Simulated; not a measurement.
Timings for CH2FNOSeSi: LDA, CCSD(T) and more

CH2FNOSeSi has 8 atoms, and is taken here as neutral and with spin multiplicity 1. A run at the CCSD(T)/def2-TZVPP level (242 basis functions) finished in 3.7 min, on 4 threads of an Arm Neoverse V2. Every run below took under five minutes.

Neighbour distances include: C–Se 1.76 Å, Si–F 1.57 Å, Si–O 1.68 Å, Si–N 1.72 Å. Single points, computed with an electronic-structure code. Each run used 4 threads of an Arm Neoverse V2.

Method      Basis                       Energy (hartree)  Correlation energy (hartree)  HOMO–LUMO gap (eV)  Dipole (D)  Wall time  Notes
LDA         def2-TZVPP (242 functions)  −2953.89992       –                             2.99                –           1.3 s
BLYP-D4     def2-TZVPP (242 functions)  −2960.42414       –                             3.00                –           2.0 s
B97M-V      def2-TZVPP (242 functions)  −2959.83504       –                             3.56                –           8.0 s
r²SCAN-D4   def2-TZVPP (242 functions)  −2960.25591       –                             3.43                4.39        4.4 s      also forces
HSE06-D4    def2-TZVPP (242 functions)  −2959.71821       –                             4.24                –           3.4 s
PBE0-D4     def2-TZVPP (242 functions)  −2959.73330       –                             5.01                –           3.1 s
r²SCAN0-D4  def2-TZVPP (242 functions)  −2960.20340       –                             5.27                –           5.5 s
B2PLYP      def2-TZVPP (242 functions)  −2959.74738       –                             –                   –           5.5 s      18 frozen orbitals
MP2         def2-QZVPP (447 functions)  −2958.45988       −1.58879                      –                   –           21 s       18 frozen orbitals
RPA@PBE     def2-TZVPP (242 functions)  −2958.55370       −1.83897                      –                   –           5.5 s      18 frozen orbitals
CCSD(T)     def2-TZVPP (242 functions)  −2958.07032       −1.26858                      –                   –           3.7 min    18 frozen orbitals

On like hardware and at like settings, B2PLYP/def2-TZVPP took about 4.2 times as long as LDA/def2-TZVPP, RPA@PBE/def2-TZVPP about 4.2 times and CCSD(T)/def2-TZVPP about 170 times. No ratio to LDA/def2-TZVPP is drawn for r²SCAN-D4/def2-TZVPP or MP2/def2-QZVPP, since the runs differ in settings.

The CCSD(T)/def2-TZVPP run was launched with:
    dft run in.yaml --threads 4 --pin off --events-out ev --progress --plain --max-ram 10444MiB

Each time is the wall time of a single run on a host shared with other jobs, which makes it rough. The program was a development build of December 2026, and later builds may differ in speed. Unless noted, its times include a search for a lower state from other starts. The results hold for the settings shown, and need not be converged.
